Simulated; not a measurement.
# How long does B3LYP take for C4H14AlN?

C4H14AlN has 20 atoms, and is taken here as neutral and with spin multiplicity 1. A geometry optimisation at the B3LYP-D3(BJ)/def2-SVP level (158 basis functions) finished in 20 s, on 8 threads of an Intel Xeon Platinum 8488C (Sapphire Rapids). Every run below took under a minute.

Neighbour distances at the start include: Al–N 2.10 Å, C–N 1.48 to 1.49 Å, C–C 1.52 Å, Al–H 1.60 Å. Geometry optimisations, run with an electronic-structure code. Settings: def2-SVP (158 functions). Each one ran with 8 threads of an Intel Xeon Platinum 8488C (Sapphire Rapids).

| Method | Energy (hartree) | Dipole (D) | Wall time |
| --- | --- | --- | --- |
| PBE-D4 | −457.35723 | 5.27 | 25 s |
| B3LYP-D3(BJ) | −457.85254 | 5.35 | 20 s |

No cost ratio is given, because of possibly different numbers of steps.

The B3LYP-D3(BJ) run was launched with `dft run input.yaml --threads 8 --pin off --max-ram 16384MiB --backend cpu --events-out ev --progress --plain --runs-dir out`.

Each time is the wall time of a single run on a host shared with other jobs, which makes it rough. The program was a development build of December 2026, and later builds may differ in speed. Unless noted, its times include a search for a lower state from other starts. The results hold for the settings shown, and need not be converged.
